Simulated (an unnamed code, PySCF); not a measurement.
The cost of calculations on C4H6O2

C4H6O2 (SMILES O=C1CCCO1) has 12 atoms, and is taken here as neutral and with spin multiplicity 1. A run at the CCSD(T)/def2-TZVPP level (270 basis functions) took 7.4 min in the unnamed code, on 4 threads of an Arm Neoverse N1.

Neighbour distances: C–O 1.19 to 1.43 Å, C–C 1.51 to 1.52 Å, C–H 1.09 Å. Single points, computed with the unnamed code. Hardware for each run: 4 threads of an Arm Neoverse N1.

Method      Basis                       Energy (hartree)  Correlation energy (hartree)  HOMO–LUMO gap (eV)  Dipole (D)  Wall time  Notes
LDA         def2-TZVPP (270 functions)  −304.10973        –                             5.31                –           2.3 s
BLYP-D4     def2-TZVPP (270 functions)  −306.54062        –                             5.38                –           3.6 s
B97M-V      def2-TZVPP (270 functions)  −306.57947        –                             6.19                –           17 s
r²SCAN-D4   def2-TZVPP (270 functions)  −306.45621        –                             5.97                4.57        9.0 s      also forces
HSE06-D4    def2-TZVPP (270 functions)  −306.26505        –                             7.33                –           5.5 s
PBE0-D4     def2-TZVPP (270 functions)  −306.28129        –                             8.12                –           4.8 s
r²SCANh-D4  def2-TZVPP (270 functions)  −306.43978        –                             6.99                –           9.0 s
B2PLYP      def2-TZVPP (270 functions)  −306.38046        –                             –                   –           10 s       6 frozen orbitals
MP2         def2-QZVPP (522 functions)  −306.03531        −1.19403                      –                   –           52 s       6 frozen orbitals
RPA@PBE     def2-TZVPP (270 functions)  −306.52286        −1.76322                      –                   –           11 s       6 frozen orbitals
CCSD(T)     def2-TZVPP (270 functions)  −306.01993        −1.19231                      –                   –           7.4 min    6 frozen orbitals

With matching settings and hardware, B2PLYP/def2-TZVPP took about 4.3 times as long as LDA/def2-TZVPP, RPA@PBE/def2-TZVPP about 4.8 times and CCSD(T)/def2-TZVPP about 190 times. No ratio to LDA/def2-TZVPP is drawn for r²SCAN-D4/def2-TZVPP or MP2/def2-QZVPP, since the runs differ in settings.

Another geometry was used too. Neighbour distances: C–O 1.19 to 1.42 Å, C–C 1.52 to 1.53 Å, C–H 1.10 Å. Single points, computed with PySCF 2.14.0 (with in-house routines). Settings: density fitting.

Method         Basis                      Energy (hartree)  HOMO–LUMO gap (eV)  Dipole (D)
BLYP-D3(BJ)    def2-TZVP (222 functions)  −306.53734        5.37                4.44
r²SCAN-D3(BJ)  def2-SV(P) (96 functions)  −306.08521        5.98                4.40
HF             def2-TZVP (222 functions)  −304.82439        15.20               5.11
B3LYP-D3(BJ)   def2-TZVP (222 functions)  −306.63457        7.57                4.62

The CCSD(T)/def2-TZVPP run was launched with:
    dft run in.yaml --threads 4 --pin off --events-out ev --progress --plain --max-ram 10444MiB

Each time is the wall time of a single run on a shared host, where other jobs can slow it. The times of the unnamed code are those of a development build of December 2026. Unless noted, its times include a search for a lower state from other starts. The results hold for the settings shown, and need not be converged.
